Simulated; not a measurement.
# B32As32O at 2 levels of theory: results, times and hardware

The system is a supercell of composition B32As32O with a charge of +1 per cell. A run at the HSE06 level (65 atoms, 1×1×1 shifted k mesh) needed 53 s, on one NVIDIA GB300 GPU and 8 threads of an Arm Neoverse V2.

Cell: 65 atoms, edges of 9.536 Å, angles of 90°, 13.34 Å³ per atom. Single point with forces, populations and analysis of states, computed with an electronic-structure code. Settings: plane waves to 420 eV with PAW; a 1×1×1 shifted k mesh; spin-polarised; symmetry off. HSE06 took 53 s on one NVIDIA GB300 GPU and 8 threads of an Arm Neoverse V2. Result: gap 0.33 eV, largest force 0.701 eV/Å, net moment 1.00 μB.

At one k point in this cell, the results of HSE06 may be off. The forces show that the atoms are well away from equilibrium.

Starting cell: 65 atoms, edges of 9.536 Å, angles of 90°, 13.34 Å³ per atom. Its atoms' positions may differ from those above. Relaxation of the atoms, computed with an electronic-structure code. Further output: populations. Settings: plane waves to 420 eV with PAW; a 1×1×1 shifted k mesh; spin-polarised; symmetry off. PBEsol took 26 s on one NVIDIA GB300 GPU and 8 threads of an Arm Neoverse V2. Result: gap 0.04 eV, net moment 0.76 μB.

The HSE06 run was launched with `dft run in.yaml --threads 8 --pin off --max-ram 118750MiB --runs-dir r --events-out ev --progress --plain --backend cuda --devices 0,`.

Times are wall-clock times, each measured once on a host shared with other jobs, which makes it rough. Other jobs may have used the GPU too. The program was a development build of December 2026, and later builds may differ in speed. With spin, its times can include a search for a lower state. Gaps lie between the cell's highest filled and lowest empty level on the k mesh. The results hold for the settings shown, and need not be converged.
